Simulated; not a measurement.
# How long does r²SCAN take for C9H6N2?

C9H6N2 (SMILES N#Cc1ccc2c(c1)CN=C2) has 17 atoms, and is taken here as neutral and with spin multiplicity 1. A run at the r²SCAN-D4/def2-SVP level (184 basis functions) needed 1.0 s, on 8 threads of an Intel Xeon 6975P-C (Granite Rapids). Every run below took under ten seconds.

Neighbour distances: C–N 1.15 to 1.44 Å, C–C 1.38 to 1.50 Å, C–H 1.08 to 1.09 Å. Single points, run with an electronic-structure code. Each one ran with 8 threads of an Intel Xeon 6975P-C (Granite Rapids).
- r²SCAN-D4 (def2-SVP, 184 functions; no search from other starts): 1.0 s; energy −455.45179 hartree, HOMO–LUMO gap 3.88 eV
- HF (STO-3G, 61 functions): 0.18 s; energy −447.57574 hartree

No ratio is drawn from the two times, since the runs differ in settings.

The r²SCAN-D4/def2-SVP run was launched with `dft run input.yaml --threads 8 --pin off --max-ram 20880MiB --events-out events.jsonl --progress --plain --runs-dir runs`.

Times are wall-clock times, each measured once on a shared host, where other jobs can slow it. The program was a development build of December 2026, and later builds may differ in speed. Unless noted, its times include a search for a lower state from other starts. The results hold for the settings shown, and need not be converged.
